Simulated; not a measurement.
# How long does r²SCAN take for GaAlBSiH4Cl?

GaAlBSiH4Cl has 9 atoms, and is taken here as neutral and with spin multiplicity 1. A run at the r²SCAN-D4/def2-SVP level (120 basis functions) needed 2.7 s, on 2 threads of an Intel Xeon Platinum 8375C (Ice Lake). Every run below took under ten seconds.

Neighbour distances include: Ga–Cl 2.50 Å, Al–Cl 2.23 Å, Al–Si 2.41 Å, Al–B 2.06 Å. No bond of normal length joins GaAlBSiH3Cl and H, which come within 2.01 Å. Single points, computed with an electronic-structure code. Each run used 2 threads of an Intel Xeon Platinum 8375C (Ice Lake).

| Method | Basis | Energy (hartree) | HOMO–LUMO gap (eV) | Wall time | Notes |
| --- | --- | --- | --- | --- | --- |
| r²SCAN-D4 | def2-SVP (120 functions) | −2943.49978 | 1.90 | 2.7 s | no search from other starts |
| HF | STO-3G (54 functions) | −2906.62846 | – | 3.9 s |  |

No ratio is drawn from the two times, since the runs differ in settings.

The r²SCAN-D4/def2-SVP run was launched with `dft run input.yaml --threads 2 --pin off --max-ram 4350MiB --events-out events.jsonl --progress --plain --runs-dir runs`.

Each time is the wall time of a single run on a host shared with other jobs, which makes it rough. The program was a development build of December 2026, and later builds may differ in speed. Unless noted, its times include a search for a lower state from other starts. The results hold for the settings shown, and need not be converged.
